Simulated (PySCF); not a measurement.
# C6H8F2O: results and run times by method

C6H8F2O (SMILES C=C(C=CC)OC(F)F) has 17 atoms, and is taken here as neutral and with spin multiplicity 1. An NMR calculation at the PBE0/pcSseg-1 level (193 basis functions) finished in 28 s in PySCF, on 1 thread of an Arm Neoverse V1.

Neighbour distances: C–F 1.34 to 1.36 Å, C–O 1.34 to 1.39 Å, C–C 1.33 to 1.49 Å, C–H 1.07 to 1.11 Å. NMR calculations, computed with PySCF 2.14.0 (with in-house routines). Settings: pcSseg-1 (193 functions); density fitting. Each one ran with 1 thread of an Arm Neoverse V1.

| Method | Mean C shielding (ppm) | Mean H shielding (ppm) | HOMO–LUMO gap (eV) | Wall time | Notes |
| --- | --- | --- | --- | --- | --- |
| revPBE | 72.2 | 27.30 | 4.03 | 22 s | continuum solvent, methanol |
| PBE0 | 74.6 | 27.41 | 5.96 | 28 s | also field gradients |

No cost ratio is given, since the runs differ in settings.

Each time is the wall time of a single run on a host shared with other jobs, which makes it rough. The results hold for the settings shown, and need not be converged.
